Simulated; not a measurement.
Timings for CH3SSi: PBE, CCSD(T) and more

CH3SSi has 6 atoms, and is taken here with a charge of −1 and with spin multiplicity 1. A run at the CCSD(T)/def2-TZVPPD level (187 basis functions) needed 36 s, on 2 threads of an Arm Neoverse V2.

Neighbour distances: Si–S 2.32 Å, C–S 1.58 Å, S–H 1.45 Å, Si–H 1.53 Å. Single points, run with an electronic-structure code. Settings: def2-TZVPPD (187 functions). Hardware for each run: 2 threads of an Arm Neoverse V2.

Method     Energy (hartree)  Correlation energy (hartree)  HOMO–LUMO gap (eV)  Wall time  Notes
PBE-D4     −727.11769        –                             –                   1.9 s
r²SCAN-D4  −727.39967        –                             –                   4.3 s
B3LYP-D4   −727.52983        –                             –                   3.2 s
PBE0-D4    −727.16638        –                             3.45                2.8 s
ωB97M-V    −727.40638        –                             –                   10 s
CCSD(T)    −726.46510        −0.54564                      –                   36 s       11 frozen orbitals

At the same numerical settings on the same kind of machine, r²SCAN-D4 took about 2.2 times as long as PBE-D4, ωB97M-V about 5.3 times and CCSD(T) about 19 times.

The CCSD(T) run was launched with:
    dft run in.yaml --threads 2 --pin off --events-out ev --progress --plain --max-ram 4352MiB

Times are wall-clock times, each measured once on a host shared with other jobs, which makes it rough. The program was a development build of December 2026, and later builds may differ in speed. Unless noted, its times include a search for a lower state from other starts. Results belong to these settings; their convergence is not shown here.
